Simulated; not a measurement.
How long does r²SCAN take for BSiNH4F?

BSiNH4F (SMILES B[NH+]=[SiH]F) has 8 atoms, and is taken here with a charge of +1 and with spin multiplicity 1. A run at the r²SCAN-D4/def2-SVP level (80 basis functions) took 1.3 s, on 2 threads of an Arm Neoverse V2.

Neighbour distances include: Si–F 1.57 Å, Si–N 1.68 Å, B–N 1.45 Å, Si–H 1.43 Å. Single points, computed with an electronic-structure code. Each one ran with 2 threads of an Arm Neoverse V2.

Method     Basis                    Energy (hartree)  HOMO–LUMO gap (eV)  Wall time  Notes
r²SCAN-D4  def2-SVP (80 functions)  −470.76988        4.57                1.3 s      no search from other starts
HF         STO-3G (28 functions)    −463.94980        –                   0.10 s

No cost ratio is given, since the runs differ in settings.

The r²SCAN-D4/def2-SVP run was launched with:
    dft run input.yaml --threads 2 --pin off --max-ram 4350MiB --events-out events.jsonl --progress --plain --runs-dir runs

Times are wall-clock times, each measured once on a shared host, where other jobs can slow it. The program was a development build of December 2026, and later builds may differ in speed. Unless noted, its times include a search for a lower state from other starts. The results hold for the settings shown, and need not be converged.
